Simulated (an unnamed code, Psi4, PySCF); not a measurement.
# BNH5Cl: results and run times by method

BNH5Cl has 8 atoms, and is taken here as neutral and with spin multiplicity 1. A run at the CCSD(T)/def2-TZVPP level (174 basis functions) needed 12 s in the unnamed code, on 2 threads of an Intel Xeon 6975P-C (Granite Rapids).

Neighbour distances: B–Cl 1.86 Å, B–N 1.62 Å, N–H 1.02 Å, B–H 1.20 Å. Single points, run with the unnamed code. Each one ran with 2 threads of an Intel Xeon 6975P-C (Granite Rapids).

| Method | Basis | Energy (hartree) | Correlation energy (hartree) | HOMO–LUMO gap (eV) | Wall time | Notes |
| --- | --- | --- | --- | --- | --- | --- |
| LDA | def2-TZVPP (174 functions) | −540.65221 | – | – | 0.65 s |  |
| PBE-D4 | def2-TZVPP (174 functions) | −542.61121 | – | – | 0.95 s |  |
| B97M-V | def2-TZVPP (174 functions) | −542.79490 | – | – | 3.2 s |  |
| r²SCAN-D4 | def2-TZVPP (174 functions) | −542.83391 | – | – | 1.7 s |  |
| HF | STO-3G (24 functions) | −535.66247 | – | – | 0.10 s |  |
| B3LYP-D4 | def2-TZVPP (174 functions) | −542.94760 | – | – | 1.2 s |  |
| PBE0-D4 | def2-TZVPP (174 functions) | −542.66414 | – | 7.06 | 1.3 s |  |
| ωB97M-V | def2-TZVPP (174 functions) | −542.84349 | – | – | 3.3 s |  |
| PBE-QIDH | def2-TZVPP (174 functions) | −542.56951 | – | – | 2.3 s | 7 frozen orbitals |
| MP2 | def2-QZVPP (334 functions) | −542.24928 | −0.58747 | – | 8.5 s | 7 frozen orbitals |
| RPA@PBE | def2-TZVPP (174 functions) | −542.53070 | −0.91623 | – | 2.2 s | 7 frozen orbitals |
| CCSD(T) | def2-TZVPP (174 functions) | −542.24990 | −0.60513 | – | 12 s | 7 frozen orbitals |

On like hardware and at like settings, PBE-QIDH/def2-TZVPP took about 0.72 times as long as B97M-V/def2-TZVPP, RPA@PBE/def2-TZVPP about 0.67 times and CCSD(T)/def2-TZVPP about 3.6 times. A ratio under one can come from fewer iterations or a quieter host. No ratio to B97M-V/def2-TZVPP is drawn for MP2/def2-QZVPP, since the runs differ in settings.

Another geometry was used too. Neighbour distances: B–Cl 1.86 Å, B–N 1.62 Å, N–H 1.02 Å, B–H 1.22 Å. NMR calculations, run with PySCF 2.14.0 (with in-house routines). Settings: pcSseg-2 (185 functions); density fitting. Hardware for each run: 1 thread of an Arm Neoverse V1.

| Method | Mean H shielding (ppm) | HOMO–LUMO gap (eV) |
| --- | --- | --- |
| PBE | 28.14 | 4.66 |
| B3LYP | 28.36 | 6.19 |

Another geometry was used too. Neighbour distances: B–Cl 1.84 Å, B–N 1.64 Å, N–H 1.02 Å, B–H 1.18 Å. Single points, computed with Psi4 1.11. Settings: aug-cc-pVDZ (118 functions). Each run used 1 thread of an Intel Xeon Platinum 8259CL (Cascade Lake).

| Method | Energy (hartree) | Correlation energy (hartree) | HOMO–LUMO gap (eV) | Dipole (D) | Notes |
| --- | --- | --- | --- | --- | --- |
| r²SCAN | −542.79985 | – | 5.45 | 5.84 | also forces |
| HF | −541.61439 | – | 10.95 | 6.09 | also forces |
| PBE0 | −542.62933 | – | 6.40 | 5.85 |  |
| MP2 | −542.06263 | −0.44824 | – | – | 7 frozen orbitals |

No ratio to r²SCAN is drawn for PBE0 or MP2, since the runs differ in settings.

The CCSD(T)/def2-TZVPP run was launched with `dft run in.yaml --threads 2 --pin off --events-out ev --progress --plain --max-ram 4352MiB`.

Each time is the wall time of a single run on a shared host, where other jobs can slow it. The unnamed code was a development build of December 2026, and later builds may differ in speed. Unless noted, its times include a search for a lower state from other starts. Results belong to these settings; their convergence is not shown here.
